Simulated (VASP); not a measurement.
# The cost of calculations on Mg26CdO27

The system is a supercell of composition Mg26CdO27. A run at the r²SCAN level (54 atoms, 3×3×3 k mesh) needed 42 min in VASP, with 1 MPI rank on an AMD EPYC (Zen 5).

Cell: 54 atoms, edges of 8.946 Å, angles of 60°, 9.37 Å³ per atom. Single points with forces and stress, computed with VASP 6.6.1. Settings: a 3×3×3 k mesh; no spin polarisation.
- PBE (plane waves to 520 eV with PAW (Cd, Mg, O)): 12 min with 1 MPI rank on an Intel Xeon Platinum 8488C (Sapphire Rapids); gap 4.18 eV, pressure 6.5 GPa, largest force 0.103 eV/Å
- r²SCAN (plane waves to 580 eV with PAW (Cd, Mg, O); also field gradients): 42 min with 1 MPI rank on an AMD EPYC (Zen 5); gap 4.98 eV, pressure 0.4 GPa, largest force 0.057 eV/Å

No ratio is drawn from the two times, since the runs differ in hardware and settings. The time of r²SCAN includes a first step with PBE, which took 11 min. A busy host probably lengthened the run of PBE.

Each step of the r²SCAN run was launched with `mpirun -np 1 vasp_std > vasp.out`.

Times are wall-clock times, each measured once on a host shared with other jobs, which makes it rough. Gaps lie between the cell's highest filled and lowest empty level on the k mesh. Results belong to these settings; their convergence is not shown here.
